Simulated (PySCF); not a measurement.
# How long does PBE0 take for C7H12GaN?

C7H12GaN (SMILES C=C(C)C(C#CC)[NH][GaH2]) has 21 atoms, and is taken here as neutral and with spin multiplicity 1. An NMR calculation at the PBE0/pcSseg-1 level (237 basis functions) needed 93 s in PySCF, on 1 thread of an Arm Neoverse N1. Every run below took under five minutes.

Neighbour distances include: Ga–N 1.82 Å, C–N 1.44 Å, C–C 1.21 to 1.53 Å, Ga–H 1.56 to 1.57 Å. NMR calculations, computed with PySCF 2.14.0 (with in-house routines). Settings: pcSseg-1 (237 functions); density fitting. Each run used 1 thread of an Arm Neoverse N1.
- PBE0 (continuum solvent, tetrahydrofuran): 93 s; mean C shielding 108.3 ppm, mean H shielding 27.87 ppm, HOMO–LUMO gap 6.21 eV
- ωB97X-D: 2.0 min; mean C shielding 108.4 ppm, mean H shielding 28.10 ppm, HOMO–LUMO gap 9.60 eV

No cost ratio is given, since the runs differ in settings.

Each time is the wall time of a single run on a shared host, where other jobs can slow it. Results belong to these settings; their convergence is not shown here.
